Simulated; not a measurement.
# How long does r²SCAN take for BSi2H2F?

BSi2H2F has 6 atoms, and is taken here as neutral and with spin multiplicity 1. A run at the r²SCAN-D4/def2-SVP level (74 basis functions) finished in 1.6 s, on 1 thread of an Intel Xeon Platinum 8488C (Sapphire Rapids).

Neighbour distances: Si–F 1.71 Å, B–Si 1.81 to 1.95 Å, Si–H 1.47 Å, B–H 1.18 Å. Single points, run with an electronic-structure code. Each run used 1 thread of an Intel Xeon Platinum 8488C (Sapphire Rapids).

| Method | Basis | Energy (hartree) | HOMO–LUMO gap (eV) | Wall time | Notes |
| --- | --- | --- | --- | --- | --- |
| r²SCAN-D4 | def2-SVP (74 functions) | −704.38755 | 1.86 | 1.6 s | no search from other starts |
| HF | STO-3G (30 functions) | −694.57437 | – | 0.18 s |  |

No cost ratio is given, since the runs differ in settings.

The r²SCAN-D4/def2-SVP run was launched with `dft run input.yaml --threads 1 --pin off --max-ram 2610MiB --events-out events.jsonl --progress --plain --runs-dir runs`.

Each time is the wall time of a single run on a host shared with other jobs, which makes it rough. The times of the program are those of a development build of December 2026. Unless noted, its times include a search for a lower state from other starts. The results hold for the settings shown, and need not be converged.
